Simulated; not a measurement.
C5H6F2O: results and run times by method

C5H6F2O (SMILES FCC1=CC(F)OC1) has 14 atoms, and is taken here as neutral and with spin multiplicity 1. A run at the CCSD(T)/def2-SVP level (142 basis functions) finished in 38 s, on 4 threads of an Arm Neoverse V1. Every run below took under a minute.

Neighbour distances: C–F 1.39 to 1.40 Å, C–O 1.38 to 1.42 Å, C–C 1.34 to 1.50 Å, C–H 1.09 to 1.11 Å. Single points, computed with an electronic-structure code. Each run used 4 threads of an Arm Neoverse V1.

Method   Basis                       Energy (hartree)  Correlation energy (hartree)  Wall time  Notes
MP2      def2-TZVPP (332 functions)  −468.26556        −1.53299                      9.0 s      8 frozen orbitals
CCSD(T)  def2-SVP (142 functions)    −467.47222        −1.29553                      38 s       8 frozen orbitals

No cost ratio is given, since the runs differ in settings.

Another geometry was used too. Neighbour distances: C–F 1.37 to 1.40 Å, C–O 1.38 to 1.42 Å, C–C 1.33 to 1.50 Å, C–H 1.07 to 1.10 Å. Single point, computed with an electronic-structure code. Settings: def2-SVP (142 functions); no search from other starts. r²SCAN-D4 took 1.9 s on 4 threads of an Arm Neoverse V1. Result: energy −468.42290 hartree.

The CCSD(T)/def2-SVP run was launched with:
    dft run input.yaml --threads 4 --pin off --max-ram 7830MiB --events-out events.jsonl --progress --plain --runs-dir runs

Times are wall-clock times, each measured once on a host shared with other jobs, which makes it rough. The times of the program are those of a development build of December 2026. Unless noted, its times include a search for a lower state from other starts. Results belong to these settings; their convergence is not shown here.
